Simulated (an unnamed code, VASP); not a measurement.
# What PBE and r²SCAN cost for Li3BN2

The system is a periodic cell of composition Li3BN2. A run at the r²SCAN level (24 atoms, 6×6×6 k mesh) took 12 min in VASP, on one NVIDIA H100 GPU and 1 MPI rank on an AMD EPYC 7R13 (Zen 3).

Cell: 24 atoms, space group I4_1/amd, edges of 6.991 Å, angles of 123.4°, 123.4° and 84.3°, 9.50 Å³ per atom. Single point with forces, stress and field gradients, computed with VASP 6.6.1. Settings: plane waves to 520 eV with PAW (B, Li_sv, N); a 6×6×6 k mesh; no spin polarisation. r²SCAN took 12 min on one NVIDIA H100 GPU and 1 MPI rank on an AMD EPYC 7R13 (Zen 3). Result: gap 3.79 eV, largest force 0.430 eV/Å.

The time of r²SCAN includes a first step with PBE, which took 3.6 min. A busy host probably lengthened the run of r²SCAN.

Starting cell: 24 atoms, space group I4_1/amd, edges of 6.991 Å, angles of 123.4°, 123.4° and 84.3°, 9.50 Å³ per atom. Relaxation of the atoms, computed with the unnamed code. Further output: populations and field gradients. Settings: plane waves to 420 eV with PAW; a 6×6×6 k mesh; no spin polarisation. Result: gap 3.32 eV.

Each step of the r²SCAN run was launched with `mpirun -np 1 vasp_std > vasp.out`.

Each time is the wall time of a single run on a host shared with other jobs, which makes it rough. Other jobs may have used the GPU too. The unnamed code was a development build of December 2026. Gaps are read on the k mesh, which can miss the band edges. Results belong to these settings; their convergence is not shown here.
